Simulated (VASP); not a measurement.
# Timings for Cs2SO4: PBE and r²SCAN

The system is a periodic cell of composition Cs2SO4. A run at the r²SCAN level (28 atoms, 3×4×2 k mesh) took 7.0 min in VASP, on one NVIDIA H100 GPU and 4 MPI ranks on an AMD EPYC 7R13 (Zen 3).

Cell: 28 atoms, space group Pnma, edges of 8.254, 6.250 and 10.943 Å, angles of 90°, 20.16 Å³ per atom. Single points with forces, stress and field gradients, run with VASP 6.6.1. Settings: a 3×4×2 k mesh; no spin polarisation. Each run used one NVIDIA H100 GPU and 4 MPI ranks on an AMD EPYC 7R13 (Zen 3).

| Method | Basis | Gap (eV) | Pressure (GPa) | Largest force (eV/Å) | Wall time |
| --- | --- | --- | --- | --- | --- |
| PBE | PAW (Cs_sv, O, S), 520 eV | 5.36 | 2.9 | 0.731 | 2.5 min |
| r²SCAN | PAW (Cs_sv, O, S), 580 eV | 6.07 | 0.0 | 0.029 | 7.0 min |

No ratio is drawn from the two times, since the runs differ in settings. The time of r²SCAN includes a first step with PBE, which took 2.9 min. A busy host probably lengthened the runs of PBE and r²SCAN.

Each step of the r²SCAN run was launched with `mpirun -np 4 vasp_std > vasp.out`.

Each time is the wall time of a single run on a shared host, where other jobs can slow it. Other jobs may have used the GPU too. Gaps are read on the k mesh, which can miss the band edges. Results belong to these settings; their convergence is not shown here.
